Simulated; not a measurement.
# What PBE and CCSD(T) cost for SiH3Te

SiH3Te (SMILES [SiH2-][TeH]) has 5 atoms, and is taken here with a charge of −1 and with spin multiplicity 1. A run at the CCSD(T)/def2-TZVPPD level (158 basis functions) finished in 25 s, on 2 threads of an Arm Neoverse V2. Every run below took under a minute.

Neighbour distances: Si–Te 2.63 Å, Te–H 1.66 Å, Si–H 1.54 Å. Single points, computed with an electronic-structure code. Settings: def2-TZVPPD (158 functions); core potential. Hardware for each run: 2 threads of an Arm Neoverse V2.
- PBE-D4: 1.4 s; energy −559.20792 hartree
- r²SCAN-D4: 2.9 s; energy −559.43951 hartree
- B3LYP-D4: 1.9 s; energy −559.48871 hartree
- PBE0-D4: 1.8 s; energy −559.25392 hartree, HOMO–LUMO gap 3.89 eV
- ωB97M-V: 7.5 s; energy −559.30294 hartree
- CCSD(T) (9 frozen orbitals): 25 s; energy −558.33363 hartree, correlation energy −0.63217 hartree

With matching settings and hardware, r²SCAN-D4 took about 2.1 times as long as PBE-D4, ωB97M-V about 5.6 times and CCSD(T) about 18 times.

The CCSD(T) run was launched with `dft run in.yaml --threads 2 --pin off --events-out ev --progress --plain --max-ram 4352MiB`.

Times are wall-clock times, each measured once on a shared host, where other jobs can slow it. The times of the program are those of a development build of December 2026. Unless noted, its times include a search for a lower state from other starts. Results belong to these settings; their convergence is not shown here.
